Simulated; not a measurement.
# How long does r²SCAN take for CdZn2S3?

The system is a crystal of composition CdZn2S3. A run at the r²SCAN level (6 atoms, 10×10×10 k mesh) needed 28 s, on 2 threads of an Arm Neoverse V2.

Cell: 6 atoms, space group I4/mmm, edges of 8.197 Å, angles of 153.9°, 153.9° and 37.2°, 17.73 Å³ per atom. Single points with forces, stress and bands on a path, computed with an electronic-structure code. Settings: a 10×10×10 k mesh; no spin polarisation. Each one ran with 2 threads of an Arm Neoverse V2.

| Method | Basis | Gap (eV) | Pressure (GPa) | Largest force (eV/Å) | Wall time |
| --- | --- | --- | --- | --- | --- |
| PBE | PAW, 420 eV | none | 2.0 | 0.034 | 11 s |
| r²SCAN | PAW, 500 eV | 0.37 | 0.0 | 0.002 | 28 s |

No cost ratio is given, since the runs differ in settings.

The r²SCAN run was launched with `dft run input.yaml --threads 2 --pin off --max-ram 3686MiB --backend cpu --events-out ev --progress --plain --runs-dir out`.

Each time is the wall time of a single run on a shared host, where other jobs can slow it. The program was a development build of December 2026, and later builds may differ in speed. Gaps are read on the k mesh, which can miss the band edges. Results belong to these settings; their convergence is not shown here.
